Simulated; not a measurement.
C3H3F3O2: results and run times by method

C3H3F3O2 (SMILES FC1OCC(F)(F)O1) has 11 atoms, and is taken here as neutral and with spin multiplicity 1. A run at the r²SCAN-D4/def2-SVP level (127 basis functions) needed 4.8 s, on 2 threads of an Arm Neoverse N1. Every run below took under ten seconds.

Neighbour distances: C–F 1.35 to 1.37 Å, C–O 1.36 to 1.42 Å, C–C 1.54 Å, C–H 1.09 to 1.10 Å. Single points, computed with an electronic-structure code. Each run used 2 threads of an Arm Neoverse N1.

Method     Basis                     Energy (hartree)  Wall time  Notes
r²SCAN-D4  def2-SVP (127 functions)  −565.41220        4.8 s      no search from other starts
HF         STO-3G (43 functions)     −555.79942        0.47 s

No cost ratio is given, since the runs differ in settings.

The r²SCAN-D4/def2-SVP run was launched with:
    dft run input.yaml --threads 2 --pin off --max-ram 4350MiB --events-out events.jsonl --progress --plain --runs-dir runs

Each time is the wall time of a single run on a shared host, where other jobs can slow it. The times of the program are those of a development build of December 2026. Unless noted, its times include a search for a lower state from other starts. The results hold for the settings shown, and need not be converged.
